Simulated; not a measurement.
# How long does PBE0 take for C10H24O3Si?

C10H24O3Si has 38 atoms, and is taken here with a charge of +1 and with spin multiplicity 2. A run at the PBE0-D4/def2-TZVP level (584 basis functions) finished in 14 s, on one NVIDIA H100 GPU and 2 threads of an AMD EPYC 7R13 (Zen 3).

Neighbour distances include: Si–O 1.67 Å, Si–C 1.87 Å, C–O 1.43 to 1.44 Å, C–C 1.52 to 1.53 Å. Single points, run with an electronic-structure code. Settings: def2-TZVP (584 functions); unrestricted; no search from other starts; density fitting. Hardware for each run: one NVIDIA H100 GPU and 2 threads of an AMD EPYC 7R13 (Zen 3).
- PBE-D4 (started from an earlier run): 9.0 s; energy −909.85616 hartree
- LC-ωPBE (started from an earlier run): 12 s; energy −910.26660 hartree
- PBE0-D4: 14 s; energy −909.92789 hartree

No ratio to PBE-D4 is drawn for LC-ωPBE or PBE0-D4, because of different settings or a start from an earlier run.

The PBE0-D4 run was launched with `dft run in.yaml --threads 2 --pin off --events-out ev --progress --plain --max-ram 32768MiB --backend cuda --devices 0, --max-vram 18GiB`.

Times are wall-clock times, each measured once on a shared host, where other jobs can slow it. Other jobs may have used the GPU too. The times of the program are those of a development build of December 2026. Results belong to these settings; their convergence is not shown here.
